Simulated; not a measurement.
# Timings for CdInSe2: PBE and r²SCAN

The system is a crystal of composition CdInSe2. A relaxation of the atoms at the r²SCAN level (8 atoms, 6×6×6 k mesh) finished in 5.3 min, on 2 threads of an Arm Neoverse V1, building on an earlier run.

Starting cell: 8 atoms, space group I-42d, edges of 6.167, 6.167 and 7.350 Å, angles of 65.2°, 65.2° and 90°, 28.13 Å³ per atom. Relaxation of the atoms, computed with an electronic-structure code. Further output: DOS, Bader charges, populations and fields on a grid. Settings: plane waves to 500 eV with PAW; a 6×6×6 k mesh; no spin polarisation; started from an earlier run. r²SCAN took 5.3 min on 2 threads of an Arm Neoverse V1. Result: no gap.

Starting cell: 8 atoms, space group I-42d, edges of 7.847 Å, angles of 132.2°, 132.2° and 69.9°, 32.49 Å³ per atom. Relaxation of cell and atoms, computed with an electronic-structure code. Settings: plane waves to 420 eV with PAW; an 8×8×8 k mesh; no spin polarisation. PBE took 85 s on 2 threads of an Intel Xeon 6975P-C (Granite Rapids). Result: relaxed volume 32.58 Å³/atom, no gap.

The r²SCAN run was launched with `dft run input.yaml --threads 2 --pin off --max-ram 2560MiB --backend cpu --events-out ev --progress --plain --runs-dir out`.

Each time is the wall time of a single run on a shared host, where other jobs can slow it. The program was a development build of December 2026, and later builds may differ in speed. Results belong to these settings; their convergence is not shown here.
